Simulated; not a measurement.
# Timings for W3Re4P: PBE and r²SCAN

The system is a crystal of composition W3Re4P. A run at the r²SCAN level (8 atoms, 8×8×8 k mesh) needed 14 s, on 1 thread of an Intel Xeon 6975P-C (Granite Rapids). Every run below took under a minute.

Starting cell: 8 atoms, space group Im-3m, edges of 6.048 Å, angles of 109.5°, 21.29 Å³ per atom. Relaxation of cell and atoms, computed with an electronic-structure code. Settings: plane waves to 420 eV with PAW; a 3×3×3 k mesh; no spin polarisation. PBE took 11 s on 1 thread of an Intel Xeon 6975P-C (Granite Rapids). Result: relaxed volume 15.15 Å³/atom, no gap.

Another cell: 8 atoms, space group Im-3m, edges of 5.402 Å, angles of 109.5°, 15.16 Å³ per atom. Single point with forces and stress, run with an electronic-structure code. Settings: plane waves to 500 eV with PAW; an 8×8×8 k mesh; no spin polarisation. r²SCAN took 14 s on 1 thread of an Intel Xeon 6975P-C (Granite Rapids). Result: no gap, pressure −5.4 GPa.

The r²SCAN run was launched with `dft run input.yaml --threads 1 --pin off --max-ram 2560MiB --backend cpu --events-out ev --progress --plain --runs-dir out`.

Times are wall-clock times, each measured once on a host shared with other jobs, which makes it rough. The times of the program are those of a development build of December 2026. Results belong to these settings; their convergence is not shown here.
